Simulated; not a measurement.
# What PBE and PBE0 cost for Al2H4F2

Al2H4F2 has 8 atoms, and is taken here as neutral and with spin multiplicity 3, which need not be its ground state. A run at the PBE0-D4/def2-TZVP level (160 basis functions) finished in 4.7 s, on 4 threads of an Arm Neoverse V2.

Neighbour distances: Al–Al 2.84 Å, Al–F 1.85 Å, Al–H 1.58 Å. Single points, computed with an electronic-structure code. Settings: def2-TZVP (160 functions); unrestricted; no search from other starts. Hardware for each run: 4 threads of an Arm Neoverse V2.

| Method | Energy (hartree) | Wall time | Notes |
| --- | --- | --- | --- |
| PBE-D4 | −686.54784 | 2.4 s | started from an earlier run |
| r²SCAN-D4 | −686.87608 | 9.5 s | started from an earlier run |
| PBE0-D4 | −686.57609 | 4.7 s |  |

No ratio to PBE-D4 is drawn for r²SCAN-D4 or PBE0-D4, because of different settings or a start from an earlier run.

The PBE0-D4 run was launched with `dft run in.yaml --threads 4 --pin off --events-out ev --progress --plain --max-ram 3916MiB`.

Each time is the wall time of a single run on a shared host, where other jobs can slow it. The program was a development build of December 2026, and later builds may differ in speed. Results belong to these settings; their convergence is not shown here.
